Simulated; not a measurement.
# C6H5BO at 3 levels of theory: results, times and hardware

C6H5BO (SMILES Bc1ccc(C#C)o1) has 13 atoms, and is taken here as neutral and with spin multiplicity 1. A run at the CCSD(T)/def2-SVP level (137 basis functions) finished in 71 s, on 2 threads of an Intel Xeon at 2.5 GHz (Skylake/Cascade Lake).

Neighbour distances include: C–O 1.35 to 1.38 Å, C–C 1.21 to 1.42 Å, B–C 1.52 Å, C–H 1.07 to 1.09 Å. Single points, run with an electronic-structure code. Each one ran with 2 threads of an Intel Xeon at 2.5 GHz (Skylake/Cascade Lake).

| Method | Basis | Energy (hartree) | Correlation energy (hartree) | Wall time | Notes |
| --- | --- | --- | --- | --- | --- |
| MP2 | def2-TZVPP (318 functions) | −330.93821 | −1.25386 | 36 s | 8 frozen orbitals |
| CCSD(T) | def2-SVP (137 functions) | −330.42842 | −1.11509 | 71 s | 8 frozen orbitals |

No cost ratio is given, since the runs differ in settings.

Another geometry was used too. Neighbour distances include: C–O 1.34 to 1.36 Å, C–C 1.20 to 1.40 Å, B–C 1.52 Å, C–H 1.05 to 1.07 Å. Single point, run with an electronic-structure code. Settings: def2-SVP (137 functions); no search from other starts. r²SCAN-D4 took 6.1 s on 2 threads of an Intel Xeon at 2.5 GHz (Skylake/Cascade Lake). Result: energy −331.17707 hartree, HOMO–LUMO gap 3.31 eV.

The CCSD(T)/def2-SVP run was launched with `dft run input.yaml --threads 2 --pin off --max-ram 5220MiB --events-out events.jsonl --progress --plain --runs-dir runs`.

Times are wall-clock times, each measured once on a host shared with other jobs, which makes it rough. The program was a development build of December 2026, and later builds may differ in speed. Unless noted, its times include a search for a lower state from other starts. The results hold for the settings shown, and need not be converged.
